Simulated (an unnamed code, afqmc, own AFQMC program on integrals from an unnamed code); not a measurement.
What PBE and CCSDT(Q) cost for ZrSi

ZrSi has 2 atoms, and is taken here as neutral and with spin multiplicity 1. A run at the CCSDT(Q)/def2-TZVPP level (98 basis functions) needed 2.3 min in the unnamed code, on 1 thread of an Arm Neoverse V2.

Neighbour distances: Zr–Si 2.31 Å. Single points, run with the unnamed code. Settings: core potential.

Method    Basis                       Energy (hartree)  Correlation energy (hartree)  Wall time  Hardware                                            Notes
PBE       def2-TZVPP (98 functions)   −336.24359        –                             60 s       1 thread, Arm Neoverse V2                           unrestricted
revPBE    def2-TZVPP (98 functions)   −336.36339        –                             57 s       1 thread, Arm Neoverse V2                           unrestricted
r²SCAN    def2-TZVPP (98 functions)   −336.36180        –                             3.5 min    1 thread, Arm Neoverse V2                           unrestricted
HF        def2-TZVPP (98 functions)   −335.32372        –                             22 s       1 thread, Arm Neoverse V2                           unrestricted
B3LYP     def2-TZVPP (98 functions)   −336.40366        –                             66 s       1 thread, Arm Neoverse V2                           unrestricted
PBE0      def2-TZVPP (98 functions)   −336.23294        –                             44 s       1 thread, Arm Neoverse V2                           unrestricted
ωB97M-V   def2-TZVPP (98 functions)   −336.25136        –                             71 s       1 thread, Arm Neoverse V2                           unrestricted
B2PLYP    def2-TZVPP (98 functions)   −336.08312        –                             90 s       1 thread, Arm Neoverse V2                           9 frozen orbitals; unrestricted
MP2       def2-mTZVP (55 functions)   −335.53903        −0.22712                      11 s       1 thread, Arm Neoverse V1                           5 frozen orbitals; unrestricted
RPA@PBE   def2-TZVPP (98 functions)   −335.63285        −0.38271                      85 s       1 thread, Arm Neoverse V2                           9 frozen orbitals; unrestricted
CCSD(T)   def2-TZVPP (98 functions)   −335.52458        −0.26060                      33 s       1 thread, Arm Neoverse V2                           9 frozen orbitals
CCSD(T)   def2-QZVPP (151 functions)  −335.54308        −0.26985                      43 s       1 × NVIDIA H100 + 2 threads, AMD EPYC 7R13 (Zen 3)  9 frozen orbitals
CCSDT(Q)  def2-TZVPP (98 functions)   −335.52972        −0.26573                      2.3 min    1 thread, Arm Neoverse V2                           9 frozen orbitals

On like hardware and at like settings, CCSDT(Q)/def2-TZVPP took about 4.2 times as long as CCSD(T)/def2-TZVPP. ⟨S²⟩ of the unrestricted determinant reaches 2.38, against 0.00 for a pure spin state. CCSDT(Q)/def2-TZVPP lies 5.14 millihartree below CCSD(T)/def2-TZVPP. The T1 diagnostic reaches 0.046, so coupled cluster is less dependable here than usual.

The geometry is the same as above. Single point, run with afqmc (an in-house AFQMC program). Settings: def2-SVP (49 functions); 8 correlated electrons; integrals made beforehand. AFQMC/CISD (phaseless, with the CISD trial state; statistical error 0.99 millihartree) result: energy −335.37549 hartree.

The CCSDT(Q)/def2-TZVPP run was launched with:
    dft run in.yaml --threads 1 --pin off --events-out ev --progress --plain --max-ram 2393MiB

Times are wall-clock times, each measured once on a shared host, where other jobs can slow it. Other jobs may have used the GPU too. The unnamed code was a development build of December 2026, and later builds may differ in speed. Unless noted, its times include a search for a lower state from other starts. The results hold for the settings shown, and need not be converged.
